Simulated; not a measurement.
# The cost of calculations on C3H2O3Ru

C3H2O3Ru has 9 atoms, and is taken here as neutral and with spin multiplicity 3, which need not be its ground state. A run at the CCSD(T)/def2-QZVPP level (490 basis functions) needed 6.6 min, on one NVIDIA H100 GPU and 2 threads of an AMD EPYC 7R13 (Zen 3). Every run below took under ten minutes.

Neighbour distances: Ru–C 1.90 to 1.95 Å, C–O 1.14 Å, Ru–H 1.76 to 1.77 Å. Single points, computed with an electronic-structure code. Settings: unrestricted; core potential. Hardware for each run: one NVIDIA H100 GPU and 2 threads of an AMD EPYC 7R13 (Zen 3).

| Method | Basis | Energy (hartree) | Correlation energy (hartree) | Wall time | Notes |
| --- | --- | --- | --- | --- | --- |
| PBE | def2-TZVP (238 functions) | −435.95528 | – | 2.2 s |  |
| r²SCAN | def2-TZVP (238 functions) | −436.16184 | – | 3.0 s |  |
| B3LYP | def2-TZVP (238 functions) | −436.30566 | – | 1.9 s |  |
| PBE0 | def2-TZVP (238 functions) | −435.88095 | – | 4.9 s |  |
| ωB97M-V | def2-TZVP (238 functions) | −436.08642 | – | 10 s |  |
| B2PLYP | def2-TZVP (238 functions) | −435.85029 | – | 4.7 s | 10 frozen orbitals |
| CCSD(T) | def2-TZVPP (270 functions) | −435.15583 | −1.54019 | 19 s | 10 frozen orbitals |
| CCSD(T) | def2-QZVPP (490 functions) | −435.26816 | −1.63409 | 6.6 min | 10 frozen orbitals |

No ratio to PBE/def2-TZVP is drawn for the higher levels, because of different settings or searches for a lower state.

The CCSD(T)/def2-QZVPP run was launched with `dft run in.yaml --threads 2 --pin off --events-out ev --progress --plain --max-ram 34560MiB --backend cuda --devices 0, --max-vram 37GiB`.

Each time is the wall time of a single run on a host shared with other jobs, which makes it rough. Other jobs may have used the GPU too. The times of the program are those of a development build of December 2026. Unless noted, its times include a search for a lower state from other starts. The results hold for the settings shown, and need not be converged.
